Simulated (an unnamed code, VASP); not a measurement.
# Ga16N16H at 3 levels of theory: results, times and hardware

The system is a supercell of composition Ga16N16H with a charge of +1 per cell. A run at the HSE06 level (33 atoms, 1×1×1 shifted k mesh) finished in 45 s in the unnamed code, on 8 threads of an Arm Neoverse V1, building on an earlier run.

Cell: 33 atoms, edges of 6.437, 6.437 and 10.487 Å, angles of 90°, 90° and 120°, 11.40 Å³ per atom. Single points with forces, computed with the unnamed code. Settings: a 1×1×1 shifted k mesh; no spin polarisation. Hardware for each run: 8 threads of an Arm Neoverse V1.

| Method | Basis | Gap (eV) | Largest force (eV/Å) | Wall time | Notes |
| --- | --- | --- | --- | --- | --- |
| PBE | PAW (an earlier set), 550 eV | 4.37 | 0.010 | 5.2 s |  |
| r²SCAN | PAW (an earlier set), 500 eV | 4.84 | 0.305 | 6.5 s |  |
| HSE06 | PAW (an earlier set), 420 eV | 5.82 | 0.544 | 45 s | started from an earlier run; also populations and analysis of states |

No ratio to PBE is drawn for r²SCAN or HSE06, since the runs differ in settings. At one k point in this cell, the results of HSE06 may be off.

The cell is the same as above. Single points with forces and stress, run with VASP 6.6.1. Settings: a 1×1×1 shifted k mesh; no spin polarisation; symmetry off. Each one ran with 1 MPI rank on an AMD EPYC 9R45 (Zen 5).

| Method | Basis | Largest force (eV/Å) | Notes |
| --- | --- | --- | --- |
| PBE | PAW (Ga_d, H, N), 520 eV | 0.015 |  |
| r²SCAN | PAW (Ga_d, H, N), 580 eV | 0.227 | also fields on a grid |
| HSE06 | PAW (Ga_d, H, N), 520 eV | 0.513 | PRECFOCK = Fast |

The HSE06 (unnamed code) run was launched with `dft run input.yaml --threads 8 --pin off --max-ram 19783MiB --backend cpu --events-out ev --progress --plain --runs-dir out`.

Times are wall-clock times, each measured once on a host shared with other jobs, which makes it rough. The unnamed code was a development build of December 2026, and later builds may differ in speed. Gaps lie between the cell's highest filled and lowest empty level on the k mesh. The 1×1×1 mesh is coarse, and a denser one would cost more. The results hold for the settings shown, and need not be converged.
